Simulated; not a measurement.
# CH8SSi2: results and run times by method

CH8SSi2 (SMILES CS[SiH2][SiH3]) has 12 atoms, and is taken here as neutral and with spin multiplicity 1. A run at the CCSD(T)/def2-TZVPP level (269 basis functions) took 2.2 min, on 4 threads of an Arm Neoverse V1.

Neighbour distances include: Si–S 2.13 Å, Si–Si 2.34 Å, C–S 1.82 Å, Si–H 1.49 Å. Single points, computed with an electronic-structure code. Each one ran with 4 threads of an Arm Neoverse V1.

| Method | Basis | Energy (hartree) | Correlation energy (hartree) | HOMO–LUMO gap (eV) | Dipole (D) | Wall time | Notes |
| --- | --- | --- | --- | --- | --- | --- | --- |
| PBE-D4 | def2-TZVPP (269 functions) | −1019.62599 | – | 4.72 | 1.30 | 2.8 s | also forces |
| r²SCAN-D4 | def2-TZVPP (269 functions) | −1020.05029 | – | 5.25 | 1.37 | 5.5 s | also forces |
| PBE0-D4 | def2-TZVPP (269 functions) | −1019.72869 | – | 6.78 | – | 3.6 s |  |
| ωB97M-V | def2-TZVPP (269 functions) | −1020.04777 | – | 10.75 | 1.29 | 13 s | also forces |
| ωB97X-V | def2-TZVPP (269 functions) | −1019.99515 | – | 11.19 | – | 9.0 s |  |
| B2PLYP | def2-TZVPP (269 functions) | −1019.73998 | – | – | – | 6.0 s | 16 frozen orbitals |
| MP2 | def2-QZVPP (507 functions) | −1018.67505 | −0.65591 | – | – | 23 s | 16 frozen orbitals |
| CCSD(T) | def2-TZVPP (269 functions) | −1018.69512 | −0.70715 | – | – | 2.2 min | 16 frozen orbitals |

With matching settings and hardware, r²SCAN-D4/def2-TZVPP took about 2.0 times as long as PBE-D4/def2-TZVPP, and ωB97M-V/def2-TZVPP about 4.7 times. No ratio to PBE-D4/def2-TZVPP is drawn for the other higher levels, since the runs differ in settings.

The CCSD(T)/def2-TZVPP run was launched with `dft run in.yaml --threads 4 --pin off --events-out ev --progress --plain --max-ram 10444MiB`.

Each time is the wall time of a single run on a host shared with other jobs, which makes it rough. The times of the program are those of a development build of December 2026. Unless noted, its times include a search for a lower state from other starts. Results belong to these settings; their convergence is not shown here.
